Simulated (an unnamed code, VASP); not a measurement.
Timings for YCuCl4: r²SCAN

The system is a crystal of composition YCuCl4. A relaxation of cell and atoms at the r²SCAN+rVV10 level (6 atoms, 6×6×6 k mesh) needed 2.5 min in the unnamed code, on 2 threads of an Arm Neoverse V1.

Starting cell: 6 atoms, space group I4, edges of 5.396 Å, angles of 109.6°, 109.6° and 109.1°, 20.15 Å³ per atom. Relaxation of cell and atoms, run with the unnamed code. Settings: plane waves to 500 eV with PAW; a 6×6×6 k mesh; no spin polarisation. r²SCAN+rVV10 took 2.5 min on 2 threads of an Arm Neoverse V1. Result: relaxed volume 20.46 Å³/atom, gap 0.92 eV.

The cell is the same as at the start above. Single point with forces, stress and fields on a grid, computed with VASP 6.6.1. Settings: plane waves to 600 eV with PAW (Cl, Cu, Y_sv); a 6×6×6 k mesh; no spin polarisation; PBEsol with 1 MPI rank on an AMD EPYC (Zen 5). Result: gap 0.57 eV, pressure 0.0 GPa, largest force 0.012 eV/Å.

The r²SCAN+rVV10 run was launched with:
    dft run input.yaml --threads 2 --pin off --max-ram 2211MiB --backend cpu --events-out ev --progress --plain --runs-dir out

Each time is the wall time of a single run on a shared host, where other jobs can slow it. The times of the unnamed code are those of a development build of December 2026. Gaps are read on the k mesh, which can miss the band edges. Results belong to these settings; their convergence is not shown here.
